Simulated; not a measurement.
CH2OZn at 3 levels of theory: results, times and hardware

CH2OZn has 5 atoms, and is taken here as neutral and with spin multiplicity 1. A run at the CCSD(T)/def2-TZVPP level (154 basis functions) finished in 2.0 min, on 1 thread of an Arm Neoverse V2. Every run below took under five minutes.

Neighbour distances: Zn–C 2.13 Å, C–O 1.34 Å, O–H 0.97 Å, C–H 1.12 Å. Single points, run with an electronic-structure code. Hardware for each run: 1 thread of an Arm Neoverse V2.

Method   Basis                       Energy (hartree)  Correlation energy (hartree)  HOMO–LUMO gap (eV)  Dipole (D)  Wall time  Notes
PBE0     def2-TZVPD (146 functions)  −1893.48902       –                             3.10                1.37        5.4 s      also forces
CCSD(T)  def2-TZVPP (154 functions)  −1892.82593       −1.20199                      –                   –           2.0 min    7 frozen orbitals

No ratio is drawn from the two times, since the runs differ in settings.

Another geometry was used too. Neighbour distances: Zn–C 2.05 Å, C–O 1.37 Å, O–H 0.97 Å, C–H 1.12 Å. Single point, run with an electronic-structure code. Settings: def2-SVP (69 functions); no search from other starts. r²SCAN-D4 took 1.7 s on 1 thread of an Arm Neoverse V2. Result: energy −1893.38500 hartree.

The CCSD(T)/def2-TZVPP run was launched with:
    dft run input.yaml --threads 1 --pin off --max-ram 2610MiB --events-out events.jsonl --progress --plain --runs-dir runs

Times are wall-clock times, each measured once on a shared host, where other jobs can slow it. The times of the program are those of a development build of December 2026. Unless noted, its times include a search for a lower state from other starts. Results belong to these settings; their convergence is not shown here.
